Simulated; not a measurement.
# C3H6SiZn: results and run times by method

C3H6SiZn (SMILES C=C=C[SiH2][ZnH]) has 11 atoms, and is taken here as neutral and with spin multiplicity 3, which need not be its ground state. A run at the B2GP-PLYP/6-31G* level (106 basis functions) took 65 s, on 4 threads of an Arm Neoverse V1. Every run below took under five minutes.

Neighbour distances include: Zn–Si 2.38 Å, Si–C 1.88 Å, C–C 1.30 Å, Zn–H 1.56 Å. Single points, run with an electronic-structure code. Settings: unrestricted. Each one ran with 4 threads of an Arm Neoverse V1.

| Method | Basis | Energy (hartree) | Wall time | Notes |
| --- | --- | --- | --- | --- |
| LC-ωPBE | aug-cc-pVDZ (209 functions) | −2186.20913 | 18 s | density fitting |
| B2GP-PLYP | 6-31G* (106 functions) | −2185.39051 | 65 s | 13 frozen orbitals; also forces |

No cost ratio is given, since the runs differ in settings.

The B2GP-PLYP/6-31G* run was launched with `dft run in.yaml --threads 4 --pin off --events-out ev --progress --plain --max-ram 10444MiB`.

Each time is the wall time of a single run on a host shared with other jobs, which makes it rough. The program was a development build of December 2026, and later builds may differ in speed. Unless noted, its times include a search for a lower state from other starts. Results belong to these settings; their convergence is not shown here.
